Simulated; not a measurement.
# The cost of calculations on C24H30

C24H30 has 54 atoms, and is taken here with a charge of −1 and with spin multiplicity 2. A run at the PBE0-D4/def2-TZVP level (924 basis functions) took 25 s, on one NVIDIA H100 GPU and 2 threads of an AMD EPYC 7R13 (Zen 3). Every run below took under a minute.

Neighbour distances: C–C 1.53 to 1.58 Å, C–H 1.11 Å. Single points, computed with an electronic-structure code. Settings: def2-TZVP (924 functions); unrestricted; no search from other starts; density fitting. Each one ran with one NVIDIA H100 GPU and 2 threads of an AMD EPYC 7R13 (Zen 3).

| Method | Energy (hartree) | Wall time | Notes |
| --- | --- | --- | --- |
| PBE-D4 | −931.77670 | 21 s | started from an earlier run |
| PBE0-D4 | −931.91371 | 25 s |  |

No cost ratio is given, since the runs differ in settings. The highest filled level lies above zero in at least one run, where the extra charge is then held only by the finite basis.

The PBE0-D4 run was launched with `dft run in.yaml --threads 2 --pin off --events-out ev --progress --plain --max-ram 20480MiB --backend cuda --devices 0, --max-vram 18GiB`.

Times are wall-clock times, each measured once on a host shared with other jobs, which makes it rough. Other jobs may have used the GPU too. The times of the program are those of a development build of December 2026. The results hold for the settings shown, and need not be converged.
